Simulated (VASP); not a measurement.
# Bi (Im-3m) in VASP: settings compared

Aim: see how the results for Bi move with the level of theory and the settings. Levels: PBEsol, LDA, r2SCAN, PBE. Tasks: elastic constants, optimise, cell method.

Program: VASP 6.6.1. These are calculated values, not measurements. Logs are shortened: lines on timing, memory, paths and dates and some standing lists are left out, and cuts for length are marked.

**1. The structure**

The structure is cubic, space group Im-3m (No. 229). The conventional cell has a = 3.963 Å, b = 3.963 Å, c = 3.963 Å, α = 90.00°, β = 90.00°, γ = 90.00°. Bi (site symmetry m-3m) is surrounded by 8 Bi at 3.43 Å.

This isn't the form of Bi at room conditions, which is rhombohedral.

**2. Elastic constants, PBEsol**

Input file INCAR:

```
SYSTEM = Bi
ALGO = Fast
EDIFF = 1E-8
ENCUT = 600
GGA = PS
IBRION = 6
ISIF = 3
ISMEAR = -1
LASPH = .TRUE.
LCHARG = .FALSE.
LREAL = .FALSE.
LWAVE = .FALSE.
NBANDS = 14
NELM = 100
NFREE = 2
NSW = 1
POTIM = 0.015
PREC = Accurate
SIGMA = 0.05
```

Input file KPOINTS:

```
k-points
0
G
  7 7 7
  0 0 0
```

Input file POSCAR:

```
Bi
1.0
   -1.9814305318      1.9814305318      1.9814305318
    1.9814305318     -1.9814305318      1.9814305318
    1.9814305318      1.9814305318     -1.9814305318
Bi
1
Direct
    0.0000000000      0.0000000000      0.0000000000
```

Potentials or basis: VASP PAW PBE potentials, release 64 (Bi_d).

Launch:

```bash
> cat potpaw_PBE.64/Bi_d/POTCAR > POTCAR
> mpirun -np 1 vasp_std > vasp.out
```

OUTCAR:

```text
SYSTEM = Bi
   EDIFF = 1E-8
   ENCUT = 600
   GGA = PS
   IBRION = 6
   ISIF = 3
   ISMEAR = -1
   LASPH = .TRUE.
   LREAL = .FALSE.
   NELM = 100
   NFREE = 2
   NSW = 1
   POTIM = 0.015
   PREC = Accurate

 ion  position               nearest neighbor table
   1  0.000  0.000  0.000-

  LATTYP: Found a body centered cubic cell.
 ALAT       =     3.9628610636

  Lattice vectors:

 A1 = (  -1.9814305318,   1.9814305318,   1.9814305318)
 A2 = (   1.9814305318,  -1.9814305318,   1.9814305318)
 A3 = (   1.9814305318,   1.9814305318,  -1.9814305318)

Analysis of symmetry for initial positions (statically):
=====================================================================
 Subroutine PRICEL returns:
 Original cell was already a primitive cell.

 Routine SETGRP: Setting up the symmetry group for a
 body centered cubic supercell.

 Subroutine GETGRP returns: Found 48 space group operations
 (whereof 48 operations were pure point group operations)
 out of a pool of 48 trial point group operations.

The static configuration has the point symmetry O_h .

Analysis of symmetry for dynamics (positions and initial velocities):
=====================================================================
 Subroutine PRICEL returns:
 Original cell was already a primitive cell.

 Routine SETGRP: Setting up the symmetry group for a
 body centered cubic supercell.

 Subroutine GETGRP returns: Found 48 space group operations
 (whereof 48 operations were pure point group operations)
 out of a pool of 48 trial point group operations.

The dynamic configuration has the point symmetry O_h .

 Subroutine INISYM returns: Found 48 space group operations
 (whereof 48 operations are pure point group operations),
 and found     1 'primitive' translations

----------------------------------------------------------------------------------------

                                     Primitive cell

  volume of cell :      31.1169

  direct lattice vectors                    reciprocal lattice vectors
    -1.981430532  1.981430532  1.981430532     0.000000000  0.252342937  0.252342937
     1.981430532 -1.981430532  1.981430532     0.252342937  0.000000000  0.252342937
     1.981430532  1.981430532 -1.981430532     0.252342937  0.252342937  0.000000000

  length of vectors
     3.431938353  3.431938353  3.431938353     0.356866804  0.356866804  0.356866804

  position of ions in fractional coordinates (direct lattice)
     0.000000000  0.000000000  0.000000000

  ion indices of the primitive-cell ions
   primitive index   ion index
                 1           1

----------------------------------------------------------------------------------------

 KPOINTS: k-points

Automatic generation of k-mesh.
 Grid dimensions read from file:
 generate k-points for:    7    7    7

 Generating k-lattice:

  Cartesian coordinates                     Fractional coordinates (reciprocal lattice)
     0.000000000  0.036048991  0.036048991     0.142857143  0.000000000  0.000000000
     0.036048991  0.000000000  0.036048991     0.000000000  0.142857143  0.000000000
     0.036048991  0.036048991  0.000000000     0.000000000  0.000000000  0.142857143

  Length of vectors
     0.050980972  0.050980972  0.050980972

  Shift w.r.t. Gamma in fractional coordinates (k-lattice)
     0.000000000  0.000000000  0.000000000
[... 67 lines left out ...]
  volume/ion in A,a.u.               =      31.12       209.99
  Fermi-wavevector in a.u.,A,eV,Ry     =   1.283630  2.425708 22.418388  1.647705
  Thomas-Fermi vector in A             =   2.415871
   LORBIT       =      0    0 simple, 1 ext, 2 COOP (PROOUT), +10 PAW based schemes
   GGA     = PS    functional components
   LHFCALC =     F    Hartree Fock is set to
   AEXX    =    0.0000 exact exchange contribution
   IVDW    =     0    specifies the selected vdW correction
   LEPSILON=     F    determine dielectric tensor
   LRPA    =     F    only Hartree local field effects (RPA)
 finite differences with symmetry
 non-spin polarized calculation
 RMM-DIIS sequential band-by-band and
  energy-cutoff  :      600.00
  volume of cell :       31.12
 maximum number of plane-waves:      1055
   NGX = 13   NGY = 13   NGZ = 13

--------------------------------------- Ionic step        1  -------------------------------------------

 number of electron      14.9999994 magnetization

 Free energy of the ion-electron system (eV)
  ---------------------------------------------------
  ext. energy  EPLUGINS =         0.00000000
  ---------------------------------------------------
  free energy    TOTEN  =        -4.17759370 eV

  energy without entropy =       -4.16901530  energy(sigma->0) =       -4.17330450

------------------------ aborting loop because EDIFF is reached ----------------------------------------

  FORCE on cell =-STRESS in cart. coord.  units (eV):
  Direction    XX          YY          ZZ          XY          YZ          ZX
  --------------------------------------------------------------------------------------
  -------------------------------------------------------------------------------------
  Total       -0.1958959     -0.1958959     -0.1958959      0.0000000      0.0000000      0.0000000
  in kB      -10.0864748    -10.0864748    -10.0864748      0.0000000      0.0000000      0.0000000
  external PRESSURE =     -10.0864748 kB  Pullay stress =       0.0000000 kB
[... 86 lines left out ...]
  FREE ENERGIE OF THE ION-ELECTRON SYSTEM (eV)
  ---------------------------------------------------
  free  energy   TOTEN  =        -4.1791839683 eV

  energy  without entropy=       -4.1711634931  energy(sigma->0) =       -4.17517373

[... ionic steps 4 to 12 ...]

--------------------------------------- Ionic step       13  -------------------------------------------

 number of electron      14.9999995 magnetization

------------------------ aborting loop because EDIFF is reached ----------------------------------------
[... 65 lines left out ...]
--------------------------------------- Ionic step       15  -------------------------------------------

 number of electron      14.9999997 magnetization

 Free energy of the ion-electron system (eV)
  ---------------------------------------------------
  ext. energy  EPLUGINS =         0.00000000
  ---------------------------------------------------
  free energy    TOTEN  =        -4.17759807 eV

  energy without entropy =       -4.16901967  energy(sigma->0) =       -4.17330887

 E-fermi :   7.6913     XC(G=0): -10.4368

 val. band max:        7.6615305265   @ k =  -0.4286   0.4286   0.2857
 cond. band min:       7.9188201350   @ k =  -0.2857   0.2857   0.2857
 fundamental gap:      0.2572896085
 Fermi energy:         7.6912860997

 k-point     1 :       0.0000    0.0000    0.0000
  band No.  band energies     occupation
      1     -15.1815      2.00000
      2     -15.1815      2.00000
      3     -15.1815      2.00000
      4     -15.0510      2.00000
      5     -15.0510      2.00000
      6      -5.7793      2.00000
      7      12.8706      0.00000
      8      12.8706      0.00000
      9      12.8706      0.00000
     10      16.8508      0.00000
     11      18.2231      0.00000
     12      18.2231      0.00000
     13      18.2231      0.00000
     14      19.4445      0.00000
[... 349 lines left out ...]
  FREE ENERGIE OF THE ION-ELECTRON SYSTEM (eV)
  ---------------------------------------------------
  free  energy   TOTEN  =        -4.1775980743 eV

  energy  without entropy=       -4.1690196688  energy(sigma->0) =       -4.17330887

 INTERNAL STRAIN TENSORS FROM STRAINED CELLS
 ============================================

 INTERNAL STRAIN TENSOR FOR ION    1 for displacements in x,y,z  (eV/Angst):
          X           Y           Z          XY          YZ          ZX
  --------------------------------------------------------------------------------
  x    -0.00000     0.00000     0.00000    -0.00000     0.00000     0.00000
  y     0.00000     0.00000    -0.00000    -0.00000     0.00000    -0.00000
  z     0.00000     0.00000     0.00000     0.00000     0.00000    -0.00000

 INTERNAL STRAIN TENSORS FROM DISPLACED ATOMS
 ============================================

 INTERNAL STRAIN TENSOR FOR ION    1 for displacements in x,y,z  (eV/Angst):
          X           Y           Z          XY          YZ          ZX
  --------------------------------------------------------------------------------
  x     0.00000     0.00000     0.00000     0.00000     0.00000     0.00000
  y     0.00000     0.00000     0.00000     0.00000     0.00000     0.00000
  z     0.00000     0.00000     0.00000     0.00000     0.00000     0.00000

 Eigenvectors and eigenvalues of the dynamical matrix
 ----------------------------------------------------

   1 f  =    0.000000 THz     0.000000 2PiTHz    0.000000 cm-1     0.000000 meV
             X         Y         Z           dx          dy          dz
      0.000000  0.000000  0.000000     1.000000    0.000000    0.000000

   2 f  =    0.000000 THz     0.000000 2PiTHz    0.000000 cm-1     0.000000 meV
             X         Y         Z           dx          dy          dz
      0.000000  0.000000  0.000000     0.000000    1.000000    0.000000

   3 f  =    0.000000 THz     0.000000 2PiTHz    0.000000 cm-1     0.000000 meV
             X         Y         Z           dx          dy          dz
      0.000000  0.000000  0.000000     0.000000    0.000000    1.000000

--------------------------------------------------------------------------------------------------------

 ELASTIC MODULI CONTR FROM IONIC RELAXATION (kBar)
 Direction    XX          YY          ZZ          XY          YZ          ZX
 --------------------------------------------------------------------------------
 XX           0.0000      0.0000      0.0000      0.0000      0.0000      0.0000
 YY           0.0000      0.0000      0.0000      0.0000      0.0000      0.0000
 ZZ           0.0000      0.0000      0.0000      0.0000      0.0000      0.0000
 XY           0.0000      0.0000      0.0000      0.0000      0.0000      0.0000
 YZ           0.0000      0.0000      0.0000      0.0000      0.0000      0.0000
 ZX           0.0000      0.0000      0.0000      0.0000      0.0000      0.0000
 --------------------------------------------------------------------------------

 TOTAL ELASTIC MODULI (kBar)
 Direction    XX          YY          ZZ          XY          YZ          ZX
 --------------------------------------------------------------------------------
 XX         600.2179    542.0667    542.0667     -0.0000     -0.0000      0.0000
 YY         542.0667    600.2179    542.0667      0.0000      0.0000     -0.0000
 ZZ         542.0667    542.0667    600.2179     -0.0000      0.0000     -0.0000
 XY          -0.0000      0.0000     -0.0000    -39.0877      0.0000      0.0000
 YZ          -0.0000      0.0000      0.0000      0.0000    -39.0877      0.0000
 ZX           0.0000     -0.0000     -0.0000      0.0000      0.0000    -39.0877
 --------------------------------------------------------------------------------
```

Run time: 9.5 min. Hardware: 1 thread of Intel Xeon Platinum 8375C at 2.90GHz (Ice Lake), shared host; peak memory 0.23 GiB.

What came out:

* Elastic constants C11, C12, C44: 59, 53, -4 GPa
* Voigt bulk modulus: 55 GPa

Elastic tensor in Voigt notation (GPa, in the Cartesian axes of the cell as first typed):
```
59 53 53  0  0  0
53 59 53  0  0  0
53 53 59  0  0  0
 0  0  0 -4  0  0
 0  0  0  0 -4  0
 0  0  0  0  0 -4
```

Clamped-ion elastic tensor (GPa):
```
59 53 53  0  0  0
53 59 53  0  0  0
53 53 59  0  0  0
 0  0  0 -4  0  0
 0  0  0  0 -4  0
 0  0  0  0  0 -4
```

Pressure term: the cell is under a tension of 1.0 GPa (a pressure of −1.0 GPa), the mean of the first three numbers on the first "in kB" line of OUTCAR. VASP's IBRION = 6 tables leave the pressure out of the nine constants of the upper-left block (C11, C12, …, C33). This is a convention, and it matters only for a stressed cell: the moduli and the test of stability need the slopes of stress against strain, which include it. So 1.0 GPa was taken from those nine, and the others, such as C44, are unchanged. That makes C11 59 GPa in place of 60, and the Voigt bulk modulus 55 GPa in place of 56. The table in the OUTCAR excerpt is as VASP printed it.

Caveat: the cell is under stress, which shifts elastic constants; the elastic tensor has a negative eigenvalue, so either the cell is unstable as it stands or the mesh is too thin; the PAW data sets were made with another functional, which shifts forces and pressure a little; spin-orbit coupling is left out, which moves the levels of the heavy elements.

**3. Elastic constants, LDA**

Input file INCAR:

```
PREC = Accurate
ENCUT = 600
EDIFF = 1E-8
ISMEAR = -1
SIGMA = 0.05
LREAL = F
LASPH = T
NELM = 100
ALGO = Fast
ISIF = 3
LWAVE = F
LCHARG = T
NBANDS = 14
IBRION = 6
NFREE = 2
POTIM = 0.015
NSW = 1
```

Input file KPOINTS:

```
Automatic mesh
0
Gamma
  7 7 7
```

POSCAR is that of step 2.

Potentials or basis: VASP PAW LDA potentials, release 64 (Bi_d).

Launch:

```bash
> cat potpaw_LDA.64/Bi_d/POTCAR > POTCAR
> mpirun -np 1 vasp_std > vasp.out
```

It took 4.8 min on 1 thread of Intel Xeon 6975P-C, shared host; peak memory 0.21 GiB.

It converged, with:

| Property | Result |
| --- | --- |
| Elastic constants C11, C12, C44 | 56, 51, -5 GPa |
| Voigt bulk modulus | 53 GPa |

Elastic tensor in Voigt notation (GPa, in the Cartesian axes of the cell as first typed):
```
56 51 51  0  0  0
51 56 51  0  0  0
51 51 56  0  0  0
 0  0  0 -5  0  0
 0  0  0  0 -5  0
 0  0  0  0  0 -5
```

Clamped-ion elastic tensor (GPa):
```
56 51 51  0  0  0
51 56 51  0  0  0
51 51 56  0  0  0
 0  0  0 -5  0  0
 0  0  0  0 -5  0
 0  0  0  0  0 -5
```

Pressure term: here the cell is under a tension of 2.2 GPa (a pressure of −2.2 GPa), so 2.2 GPa was taken from the nine constants of the upper-left block (C11, C12, …, C33). That makes C11 56 GPa in place of 58, and the Voigt bulk modulus 53 GPa in place of 55.

Caveat: the cell is under stress, which shifts elastic constants; the elastic tensor has a negative eigenvalue, so either the cell is unstable as it stands or the mesh is too thin; spin-orbit coupling is left out, which moves the levels of the heavy elements.

**4. Optimise, r2SCAN**

Input file INCAR:

```
ALGO     = Normal         # electronic algorithm
EDIFF    = 1E-6           # SCF threshold, eV
ENCUT    = 440            # plane-wave cutoff, eV
GGA_COMPAT= F            
ISIF     = 2              # what is computed and relaxed
ISMEAR   = 1              # smearing method
LASPH    = T              # aspherical terms in the spheres
LCHARG   = F              # write CHGCAR
LMIXTAU  = T            
LREAL    = F              # projectors in reciprocal space
LWAVE    = F              # write WAVECAR
METAGGA  = R2SCAN         # meta-GGA
NELM     = 120            # most SCF steps
PREC     = Accurate       # precision mode
SIGMA    = 0.1            # smearing width, eV
```

Input file KPOINTS:

```
k-points
0
Gamma
  12 12 12
```

POSCAR is that of step 3.

Potentials or basis: VASP PAW PBE potentials, release 64 (Bi_d).

Launch:

```bash
> cat potpaw_PBE.64/Bi_d/POTCAR > POTCAR
> mpirun -np 1 vasp_std > vasp.out
```

Run time: 2.4 min. Hardware: 1 thread of Intel Xeon Platinum 8488C (Sapphire Rapids), shared host.

Caveat: the PAW data sets were made with another functional, which shifts forces and pressure a little; spin-orbit coupling is left out, which moves the levels of the heavy elements.

(Part 1 of 2 ends here.)
